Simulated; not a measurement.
# As3: results and run times by method

As3 has 3 atoms, and is taken here with a charge of +1 and with spin multiplicity 1. A run at the CCSD(T)/def2-TZVPP level (144 basis functions) needed 57 s, on 4 threads of an AMD EPYC 7R43 (Zen 3), building on an earlier run.

Neighbour distances: As–As 2.18 Å. Single points, computed with an electronic-structure code. Settings: no search from other starts; started from an earlier run. Hardware for each run: 4 threads of an AMD EPYC 7R43 (Zen 3).
- BLYP-D4 (def2-TZVP, 144 functions): 2.0 s; energy −6707.47326 hartree
- PBE-D4 (def2-TZVP, 144 functions; also forces): 3.8 s; energy −6706.30204 hartree
- r²SCAN-D4 (def2-TZVP, 144 functions): 8.0 s; energy −6707.25752 hartree
- B3LYP-D4 (def2-TZVP, 144 functions): 3.2 s; energy −6707.41733 hartree, HOMO–LUMO gap 0.74 eV
- PBE0-D4 (def2-TZVP, 144 functions): 3.3 s; energy −6706.47049 hartree, HOMO–LUMO gap 1.08 eV
- CCSD(T) (def2-TZVPP, 144 functions; 27 frozen orbitals): 57 s; energy −6703.04453 hartree, correlation energy −0.77821 hartree

No ratio to PBE-D4/def2-TZVP is drawn for the higher levels, since the runs differ in settings.

The CCSD(T)/def2-TZVPP run was launched with `dft run in.yaml --threads 4 --pin off --events-out ev --progress --plain --max-ram 3916MiB`.

Each time is the wall time of a single run on a host shared with other jobs, which makes it rough. The program was a development build of December 2026, and later builds may differ in speed. The results hold for the settings shown, and need not be converged.
